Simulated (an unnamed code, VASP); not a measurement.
# RuAs2 at 2 levels of theory: results, times and hardware

The system is a periodic cell of composition RuAs2. A relaxation of cell and atoms at the r²SCAN+rVV10 level (6 atoms, 6×6×4 k mesh) took 2.1 h in VASP, with 1 MPI rank on an Intel Xeon (Emerald Rapids).

Starting cell: 6 atoms, edges of 4.054, 4.054 and 8.227 Å, angles of 116.9°, 116.9° and 62.5°, 16.96 Å³ per atom. Relaxation of cell and atoms, run with VASP 6.6.1. Settings: plane waves to 550 eV with PAW (As, Ru_pv); a 6×6×4 k mesh; no spin polarisation. r²SCAN+rVV10 took 2.1 h with 1 MPI rank on an Intel Xeon (Emerald Rapids). Result: relaxed volume 17.13 Å³/atom, no gap.

The time of r²SCAN+rVV10 includes a first relaxation with PBE, which took 13 min.

Starting cell: 6 atoms, space group C2/m, edges of 3.770, 3.770 and 8.529 Å, angles of 103.5°, 103.5° and 60.1°, 16.87 Å³ per atom. Relaxation of cell and atoms, run with the unnamed code. Settings: plane waves to 420 eV with PAW; a 6×6×4 k mesh; no spin polarisation; PBEsol. Result: relaxed volume 16.96 Å³/atom, no gap.

Each step of the r²SCAN+rVV10 run was launched with `mpirun -np 1 vasp_std > vasp.out`.

Each time is the wall time of a single run on a shared host, where other jobs can slow it. Results belong to these settings; their convergence is not shown here.
